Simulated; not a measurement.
# GaBGeH3Cl: results and run times by method

GaBGeH3Cl has 7 atoms, and is taken here as neutral and with spin multiplicity 1. A run at the r²SCAN-D4/def2-SVP level (111 basis functions) needed 2.1 s, on 2 threads of an Intel Xeon Platinum 8259CL (Cascade Lake). Every run below took under ten seconds.

Neighbour distances include: Ga–Cl 2.15 Å, B–Ge 2.09 Å, Ga–B 2.32 Å, Ge–H 1.62 Å. Single points, run with an electronic-structure code. Each run used 2 threads of an Intel Xeon Platinum 8259CL (Cascade Lake).
- r²SCAN-D4 (def2-SVP, 111 functions; no search from other starts): 2.1 s; energy −4487.96936 hartree, HOMO–LUMO gap 1.90 eV
- HF (STO-3G, 53 functions): 1.6 s; energy −4433.26829 hartree

No cost ratio is given, since the runs differ in settings.

The r²SCAN-D4/def2-SVP run was launched with `dft run input.yaml --threads 2 --pin off --max-ram 4350MiB --events-out events.jsonl --progress --plain --runs-dir runs`.

Each time is the wall time of a single run on a shared host, where other jobs can slow it. The times of the program are those of a development build of December 2026. Unless noted, its times include a search for a lower state from other starts. Results belong to these settings; their convergence is not shown here.
